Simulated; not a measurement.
# C4H6N2Se: results and run times by method

C4H6N2Se (SMILES [SeH]Cc1cn[nH]c1) has 13 atoms, and is taken here as neutral and with spin multiplicity 1. A run at the r²SCAN-D4/def2-SVP level (146 basis functions) finished in 2.3 s, on 4 threads of an Arm Neoverse V1. Every run below took under ten seconds.

Neighbour distances include: C–Se 2.00 Å, N–N 1.33 Å, C–N 1.32 to 1.35 Å, C–C 1.38 to 1.47 Å. Single points, computed with an electronic-structure code. Each one ran with 4 threads of an Arm Neoverse V1.

| Method | Basis | Energy (hartree) | Wall time | Notes |
| --- | --- | --- | --- | --- |
| r²SCAN-D4 | def2-SVP (146 functions) | −2666.42508 | 2.3 s | no search from other starts |
| HF | STO-3G (54 functions) | −2634.10494 | 0.28 s |  |

No ratio is drawn from the two times, since the runs differ in settings.

The r²SCAN-D4/def2-SVP run was launched with `dft run input.yaml --threads 4 --pin off --max-ram 7830MiB --events-out events.jsonl --progress --plain --runs-dir runs`.

Each time is the wall time of a single run on a host shared with other jobs, which makes it rough. The times of the program are those of a development build of December 2026. Unless noted, its times include a search for a lower state from other starts. The results hold for the settings shown, and need not be converged.
